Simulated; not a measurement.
# How long does CCSD(T) take for CH6ClInSn?

CH6ClInSn (SMILES [CH3][In]([Cl])[SnH3]) has 10 atoms, and is taken here as neutral and with spin multiplicity 1. A run at the CCSD(T)/def2-SVP level (114 basis functions) took 17 s, on 2 threads of an Intel Xeon Platinum 8488C (Sapphire Rapids). Every run below took under a minute.

Neighbour distances include: In–Sn 2.80 Å, In–Cl 2.40 Å, In–C 2.18 Å, Sn–H 1.72 Å. Single points, run with an electronic-structure code. Settings: core potential. Each one ran with 2 threads of an Intel Xeon Platinum 8488C (Sapphire Rapids).
- PBE0 (def2-TZVPD, 249 functions; also forces): 14 s; energy −906.23168 hartree, HOMO–LUMO gap 5.29 eV, dipole 3.44 D
- MP2 (def2-TZVPP, 257 functions; 14 frozen orbitals): 9.0 s; energy −904.49336 hartree, correlation energy −0.98885 hartree
- CCSD(T) (def2-SVP, 114 functions; 14 frozen orbitals): 17 s; energy −903.83981 hartree, correlation energy −0.55300 hartree

No ratio to PBE0/def2-TZVPD is drawn for MP2/def2-TZVPP or CCSD(T)/def2-SVP, since the runs differ in settings.

Another geometry was used too. Neighbour distances include: In–Sn 2.82 Å, In–Cl 2.31 Å, In–C 2.24 Å, Sn–H 1.70 Å. Single point, run with an electronic-structure code. Settings: def2-SVP (114 functions); no search from other starts; core potential. r²SCAN-D4 took 2.0 s on 2 threads of an Intel Xeon Platinum 8488C (Sapphire Rapids). Result: energy −906.29881 hartree, HOMO–LUMO gap 4.02 eV.

The CCSD(T)/def2-SVP run was launched with `dft run input.yaml --threads 2 --pin off --max-ram 4350MiB --events-out events.jsonl --progress --plain --runs-dir runs`.

Each time is the wall time of a single run on a shared host, where other jobs can slow it. The times of the program are those of a development build of December 2026. Unless noted, its times include a search for a lower state from other starts. Results belong to these settings; their convergence is not shown here.
